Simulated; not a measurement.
# How long does CCSD(T) take for C3H12FHfN3?

C3H12FHfN3 has 20 atoms, and is taken here as neutral and with spin multiplicity 1. A run at the CCSD(T)/def2-TZVPP level (441 basis functions) took 50 s, on one NVIDIA H100 GPU and 4 threads of an AMD EPYC 7R13 (Zen 3). Every run below took under a minute.

Neighbour distances include: Hf–F 1.94 Å, Hf–N 2.04 Å, Hf–C 3.11 to 3.12 Å, C–N 1.45 Å. Single points, run with an electronic-structure code. Settings: core potential. Each run used one NVIDIA H100 GPU and 4 threads of an AMD EPYC 7R13 (Zen 3).

| Method | Basis | Energy (hartree) | Correlation energy (hartree) | HOMO–LUMO gap (eV) | Dipole (D) | Wall time | Notes |
| --- | --- | --- | --- | --- | --- | --- | --- |
| LDA | def2-TZVPP (441 functions) | −430.77004 | – | 4.48 | – | 6.5 s |  |
| BLYP-D4 | def2-TZVPP (441 functions) | −433.88977 | – | 4.46 | – | 5.5 s |  |
| B97M-V | def2-TZVPP (441 functions) | −433.95505 | – | 4.92 | – | 9.0 s |  |
| r²SCAN-D4 | def2-TZVPP (441 functions) | −433.82988 | – | 5.22 | 2.26 | 12 s | also forces |
| HSE06-D4 | def2-TZVPP (441 functions) | −433.55026 | – | 5.81 | – | 5.5 s |  |
| PBE0-D4 | def2-TZVPP (441 functions) | −433.57245 | – | 6.57 | – | 8.0 s |  |
| r²SCAN0-D4 | def2-TZVPP (441 functions) | −433.73764 | – | 7.07 | – | 6.0 s |  |
| PBE-QIDH | def2-TZVPP (441 functions) | −433.43204 | – | – | – | 4.3 s | 7 frozen orbitals |
| MP2 | def2-QZVPP (840 functions) | −433.12140 | −1.90048 | – | – | 7.0 s | 7 frozen orbitals |
| RPA@PBE | def2-TZVPP (441 functions) | −433.86534 | −2.76938 | – | – | 5.5 s | 7 frozen orbitals |
| CCSD(T) | def2-TZVPP (441 functions) | −433.06959 | −1.86772 | – | – | 50 s | 7 frozen orbitals |

No ratio to LDA/def2-TZVPP is drawn for the higher levels, because of different settings or a GPU on a shared host.

The CCSD(T)/def2-TZVPP run was launched with `dft run in.yaml --threads 4 --pin off --events-out ev --progress --plain --max-ram 46080MiB --backend cuda --devices 0, --max-vram 37GiB`.

Each time is the wall time of a single run on a shared host, where other jobs can slow it. Other jobs may have used the GPU too. The times of the program are those of a development build of December 2026. Unless noted, its times include a search for a lower state from other starts. The results hold for the settings shown, and need not be converged.
